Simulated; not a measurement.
# C2H5ClInN at 11 levels of theory: results, times and hardware

C2H5ClInN (SMILES C=[N][In]([CH3])[Cl]) has 10 atoms, and is taken here as neutral and with spin multiplicity 1. A run at the CCSD(T)/def2-TZVPP level (255 basis functions) took 5.3 min, on 4 threads of an Arm Neoverse V1. Every run below took under ten minutes.

Neighbour distances include: In–Cl 2.37 Å, In–N 2.07 Å, In–C 2.13 Å, C–N 1.26 Å. Single points, run with an electronic-structure code. Settings: core potential. Hardware for each run: 4 threads of an Arm Neoverse V1.

| Method | Basis | Energy (hartree) | Correlation energy (hartree) | HOMO–LUMO gap (eV) | Dipole (D) | Wall time | Notes |
| --- | --- | --- | --- | --- | --- | --- | --- |
| LDA | def2-TZVPP (255 functions) | −781.40120 | – | 2.87 | – | 1.8 s |  |
| BLYP-D4 | def2-TZVPP (255 functions) | −784.31864 | – | 2.96 | – | 3.0 s |  |
| B97M-V | def2-TZVPP (255 functions) | −784.27763 | – | 3.40 | – | 14 s |  |
| r²SCAN-D4 | def2-TZVPP (255 functions) | −784.36528 | – | 3.43 | 2.15 | 7.0 s | also forces |
| CAM-B3LYP-D4 | def2-TZVPP (255 functions) | −784.32952 | – | 7.29 | – | 4.8 s |  |
| HSE06-D4 | def2-TZVPP (255 functions) | −784.07698 | – | 4.32 | – | 4.3 s |  |
| PBE0-D4 | def2-TZVPP (255 functions) | −784.09377 | – | 5.08 | – | 4.3 s |  |
| B2PLYP | def2-TZVPP (255 functions) | −783.94401 | – | – | – | 8.0 s | 12 frozen orbitals |
| MP2 | def2-QZVPP (473 functions) | −783.17687 | −1.25514 | – | – | 34 s | 12 frozen orbitals |
| RPA@PBE | def2-TZVPP (255 functions) | −783.42172 | −1.58787 | – | – | 9.0 s | 12 frozen orbitals |
| CCSD(T) | def2-TZVPP (255 functions) | −782.98794 | −1.08654 | – | – | 5.3 min | 12 frozen orbitals |

With matching settings and hardware, B2PLYP/def2-TZVPP took about 4.6 times as long as LDA/def2-TZVPP, RPA@PBE/def2-TZVPP about 5.2 times and CCSD(T)/def2-TZVPP about 180 times. No ratio to LDA/def2-TZVPP is drawn for r²SCAN-D4/def2-TZVPP or MP2/def2-QZVPP, since the runs differ in settings.

The CCSD(T)/def2-TZVPP run was launched with `dft run in.yaml --threads 4 --pin off --events-out ev --progress --plain --max-ram 10444MiB`.

Times are wall-clock times, each measured once on a shared host, where other jobs can slow it. The program was a development build of December 2026, and later builds may differ in speed. Unless noted, its times include a search for a lower state from other starts. The results hold for the settings shown, and need not be converged.
